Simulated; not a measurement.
# HfB31As32 at 2 levels of theory: results, times and hardware

The system is a supercell of composition HfB31As32. A run at the HSE06 level (64 atoms, 1×1×1 shifted k mesh) needed 63 s, on one NVIDIA GB300 GPU and 8 threads of an Arm Neoverse V2. Every run below took under five minutes.

Cell: 64 atoms, edges of 9.536 Å, angles of 90°, 13.55 Å³ per atom. Single point with forces, populations and analysis of states, run with an electronic-structure code. Settings: plane waves to 420 eV with PAW; a 1×1×1 shifted k mesh; spin-polarised; symmetry off. HSE06 took 63 s on one NVIDIA GB300 GPU and 8 threads of an Arm Neoverse V2. Result: largest force 0.218 eV/Å.

At one k point in this cell, the results of HSE06 may be off.

Starting cell: 64 atoms, edges of 9.536 Å, angles of 90°, 13.55 Å³ per atom. Its atoms' positions may differ from those above. Relaxation of the atoms, run with an electronic-structure code. Further output: populations. Settings: plane waves to 420 eV with PAW; a 1×1×1 shifted k mesh; spin-polarised; symmetry off. PBEsol took 30 s on one NVIDIA GB300 GPU and 8 threads of an Arm Neoverse V2. Result: gap 0.14 eV, net moment 1.00 μB.

The HSE06 run was launched with `dft run in.yaml --threads 8 --pin off --max-ram 118750MiB --runs-dir r --events-out ev --progress --plain --backend cuda --devices 0,`.

Each time is the wall time of a single run on a shared host, where other jobs can slow it. Other jobs may have used the GPU too. The program was a development build of December 2026, and later builds may differ in speed. With spin, its times can include a search for a lower state. Gaps lie between the cell's highest filled and lowest empty level on the k mesh. Results belong to these settings; their convergence is not shown here.
